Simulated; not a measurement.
# How long does PBE0 take for YbN6H18?

YbN6H18 has 25 atoms, and is taken here with a charge of +2 and with spin multiplicity 1. A run at the PBE0-D4/def2-TZVP level (390 basis functions) needed 24 s, on 4 threads of an Arm Neoverse V1. Every run below took under a minute.

Neighbour distances: Yb–N 2.47 Å, N–H 1.04 Å. Single points, computed with an electronic-structure code. Settings: def2-TZVP (390 functions); no search from other starts; core potential. Each one ran with 4 threads of an Arm Neoverse V1.

| Method | Energy (hartree) | HOMO–LUMO gap (eV) | Wall time | Notes |
| --- | --- | --- | --- | --- |
| BLYP-D4 | −1498.53449 | 0.17 | 17 s | started from an earlier run |
| PBE-D4 | −1498.42182 | 0.26 | 13 s | started from an earlier run |
| PBE0-D4 | −1498.06183 | 3.45 | 24 s |  |

No ratio to PBE-D4 is drawn for PBE0-D4, since the runs differ in settings.

The PBE0-D4 run was launched with `dft run in.yaml --threads 4 --pin off --events-out ev --progress --plain --max-ram 6963MiB`.

Times are wall-clock times, each measured once on a host shared with other jobs, which makes it rough. The times of the program are those of a development build of December 2026. Results belong to these settings; their convergence is not shown here.
